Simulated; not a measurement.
# What r²SCAN and PBE0 cost for CH7CuSi2

CH7CuSi2 (SMILES C[SiH+][Cu-][SiH3]) has 11 atoms, and is taken here as neutral and with spin multiplicity 3, which need not be its ground state. A run at the PBE0/def2-TZVPD level (234 basis functions) needed 17 s, on 2 threads of an Arm Neoverse V1. Every run below took under a minute.

Neighbour distances: Cu–Si 2.11 to 2.23 Å, Si–C 1.90 Å, Si–H 1.50 to 1.51 Å, C–H 1.09 to 1.10 Å. Single point, run with an electronic-structure code. Settings: def2-TZVPD (234 functions); unrestricted. PBE0 took 17 s on 2 threads of an Arm Neoverse V1. Result: energy −2261.22538 hartree.

Another geometry was used too. Neighbour distances: Cu–Si 2.27 to 2.37 Å, Si–C 1.92 Å, Si–H 1.49 to 1.50 Å, C–H 1.09 Å. Single point, computed with an electronic-structure code. Settings: def2-SVP (116 functions); unrestricted; no search from other starts. r²SCAN-D4 took 9.0 s on 2 threads of an Arm Neoverse V1. Result: energy −2261.18495 hartree.

The PBE0/def2-TZVPD run was launched with `dft run input.yaml --threads 2 --pin off --max-ram 4350MiB --events-out events.jsonl --progress --plain --runs-dir runs`.

Each time is the wall time of a single run on a shared host, where other jobs can slow it. The program was a development build of December 2026, and later builds may differ in speed. Unless noted, its times include a search for a lower state from other starts. Results belong to these settings; their convergence is not shown here.
